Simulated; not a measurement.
# C4H2ClFN2: results and run times by method

C4H2ClFN2 (SMILES Fc1nccc(Cl)n1) has 10 atoms, and is taken here as neutral and with spin multiplicity 3, which need not be its ground state. A run at the PBE0/def2-SVPD level (186 basis functions) finished in 74 s, on 2 threads of an Arm Neoverse V2. Every run below took under five minutes.

Neighbour distances include: C–Cl 1.73 Å, C–F 1.32 Å, C–N 1.32 to 1.34 Å, C–C 1.39 to 1.40 Å. Single point, computed with an electronic-structure code. Settings: def2-SVPD (186 functions); unrestricted. PBE0 took 74 s on 2 threads of an Arm Neoverse V2. Result: energy −822.08946 hartree.

Another geometry was used too. Neighbour distances include: C–Cl 1.71 Å, C–F 1.32 Å, C–N 1.31 to 1.33 Å, C–C 1.39 Å. Single point, run with an electronic-structure code. Settings: def2-SVP (126 functions); unrestricted; no search from other starts. r²SCAN-D4 took 5.4 s on 2 threads of an Arm Neoverse V2. Result: energy −822.40066 hartree.

The PBE0/def2-SVPD run was launched with `dft run input.yaml --threads 2 --pin off --max-ram 4350MiB --events-out events.jsonl --progress --plain --runs-dir runs`.

Each time is the wall time of a single run on a host shared with other jobs, which makes it rough. The times of the program are those of a development build of December 2026. Unless noted, its times include a search for a lower state from other starts. Results belong to these settings; their convergence is not shown here.
